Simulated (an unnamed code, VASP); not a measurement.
# Timings for SnO2: PBE and r²SCAN

The system is a crystal of composition SnO2. A relaxation of cell and atoms at the r²SCAN level (12 atoms, 4×6×6 k mesh) took 5.5 min in the unnamed code, on 2 threads of an Arm Neoverse V2.

Starting cell: 12 atoms, space group Ama2, edges of 9.626, 5.678 and 5.678 Å, angles of 119.3°, 90° and 90°, 22.56 Å³ per atom. Relaxation of cell and atoms, computed with the unnamed code. Settings: plane waves to 500 eV with PAW; a 4×6×6 k mesh; no spin polarisation. r²SCAN took 5.5 min on 2 threads of an Arm Neoverse V2. Result: relaxed volume 22.69 Å³/atom, gap 2.95 eV.

Another cell: 12 atoms, space group Ama2, edges of 9.660, 5.709 and 5.709 Å, angles of 119°, 90° and 90°, 22.93 Å³ per atom. Single point with forces, stress and fields on a grid, run with VASP 6.6.1. Settings: plane waves to 600 eV with PAW (O, Sn_d); a 2×4×4 k mesh; no spin polarisation. PBE result: gap 2.23 eV, pressure 0.4 GPa, largest force 0.034 eV/Å.

A busy host probably lengthened the run of PBE.

The r²SCAN run was launched with `dft run input.yaml --threads 2 --pin off --max-ram 5120MiB --backend cpu --events-out ev --progress --plain --runs-dir out`.

Times are wall-clock times, each measured once on a host shared with other jobs, which makes it rough. The times of the unnamed code are those of a development build of December 2026. Gaps are read on the k mesh, which can miss the band edges. The results hold for the settings shown, and need not be converged.
